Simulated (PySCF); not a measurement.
# C6H14Ge: results and run times by method

C6H14Ge (SMILES C=C(C)C(C)[CH2][GeH3]) has 21 atoms, and is taken here as neutral and with spin multiplicity 1. An NMR calculation at the PBE0/pcSseg-1 level (213 basis functions) finished in 83 s in PySCF, on 1 thread of an Arm Neoverse N1.

Neighbour distances: Ge–C 1.96 Å, C–C 1.34 to 1.54 Å, Ge–H 1.54 Å, C–H 1.09 to 1.10 Å. NMR calculations, computed with PySCF 2.14.0 (with in-house routines). Settings: pcSseg-1 (213 functions); density fitting. Each one ran with 1 thread of an Arm Neoverse N1.

| Method | Mean C shielding (ppm) | Mean H shielding (ppm) | HOMO–LUMO gap (eV) | Wall time | Notes |
| --- | --- | --- | --- | --- | --- |
| PBE | 116.0 | 28.78 | 5.43 | 96 s |  |
| PBE0 | 121.1 | 28.85 | 7.59 | 83 s | continuum solvent, methanol |

No ratio is drawn from the two times, since the runs differ in settings.

Times are wall-clock times, each measured once on a shared host, where other jobs can slow it. Results belong to these settings; their convergence is not shown here.
